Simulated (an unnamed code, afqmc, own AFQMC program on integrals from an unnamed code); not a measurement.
What PBE and CCSDT(Q) cost for NHO

NHO has 3 atoms, and is taken here as neutral and with spin multiplicity 3, which need not be its ground state. A run at the CCSDT(Q)/cc-pVTZ level (74 basis functions) needed 17 s in the unnamed code, on one NVIDIA H100 GPU and 2 threads of an AMD EPYC 7R13 (Zen 3).

Neighbour distances: N–O 1.31 Å, O–H 0.97 Å. Single points, run with the unnamed code. Settings: unrestricted.

Method    Basis                       Energy (hartree)  Correlation energy (hartree)  Wall time  Hardware                                            Notes
BLYP      cc-pVTZ (74 functions)      −130.47234        –                             0.64 s     1 thread, AMD EPYC 7R13 (Zen 3)
PBE       cc-pVTZ (74 functions)      −130.35122        –                             0.67 s     1 thread, AMD EPYC 7R13 (Zen 3)
r²SCAN    cc-pVTZ (74 functions)      −130.42884        –                             1.4 s      1 thread, AMD EPYC 7R13 (Zen 3)
HF        cc-pVTZ (74 functions)      −129.85235        –                             0.24 s     1 thread, AMD EPYC 7R13 (Zen 3)
B3LYP     cc-pVTZ (74 functions)      −130.49113        –                             0.79 s     1 thread, AMD EPYC 7R13 (Zen 3)
PBE0      cc-pVTZ (74 functions)      −130.35004        –                             0.76 s     1 thread, AMD EPYC 7R13 (Zen 3)
ωB97M-V   cc-pVTZ (74 functions)      −130.44855        –                             2.1 s      1 thread, AMD EPYC 7R13 (Zen 3)
B2PLYP    cc-pVTZ (74 functions)      −130.40102        –                             0.94 s     1 thread, AMD EPYC 7R13 (Zen 3)                     2 frozen orbitals
RPA@PBE   cc-pVTZ (74 functions)      −130.44216        −0.61881                      0.82 s     1 thread, AMD EPYC 7R13 (Zen 3)                     2 frozen orbitals
CCSD(T)   cc-pVTZ (74 functions)      −130.25944        −0.40710                      2.8 s      1 thread, AMD EPYC 7R13 (Zen 3)                     2 frozen orbitals
CCSD(T)   def2-QZVPP (144 functions)  −130.29890        −0.43454                      10 s       4 threads, Arm Neoverse V1                          2 frozen orbitals
CCSDT(Q)  cc-pVTZ (74 functions)      −130.26077        −0.40842                      17 s       1 × NVIDIA H100 + 2 threads, AMD EPYC 7R13 (Zen 3)  2 frozen orbitals
CCSDTQ    cc-pVDZ (33 functions)      −130.13488        −0.32103                      39 s       1 × NVIDIA H100 + 2 threads, AMD EPYC 7R13 (Zen 3)  2 frozen orbitals

No ratio to PBE/cc-pVTZ is drawn for the higher levels, because of different hardware or settings or searches for a lower state. CCSDT(Q)/cc-pVTZ lies 1.33 millihartree below CCSD(T)/cc-pVTZ.

Another geometry was used too. Neighbour distances: N–O 1.24 Å, O–H 1.00 Å. Single point, run with afqmc (an in-house AFQMC program). Settings: cc-pVDZ (33 functions); unrestricted; 12 correlated electrons; integrals made beforehand. AFQMC/CISD (phaseless, with the CISD trial state; statistical error 0.43 millihartree) result: energy −130.12733 hartree.

The CCSDT(Q)/cc-pVTZ run was launched with:
    dft run in.yaml --threads 2 --pin off --events-out ev --progress --plain --max-ram 16896MiB --backend cuda --devices 0, --max-vram 18GiB

Times are wall-clock times, each measured once on a host shared with other jobs, which makes it rough. Other jobs may have used the GPU too. The times of the unnamed code are those of a development build of December 2026. Unless noted, its times include a search for a lower state from other starts. Results belong to these settings; their convergence is not shown here.
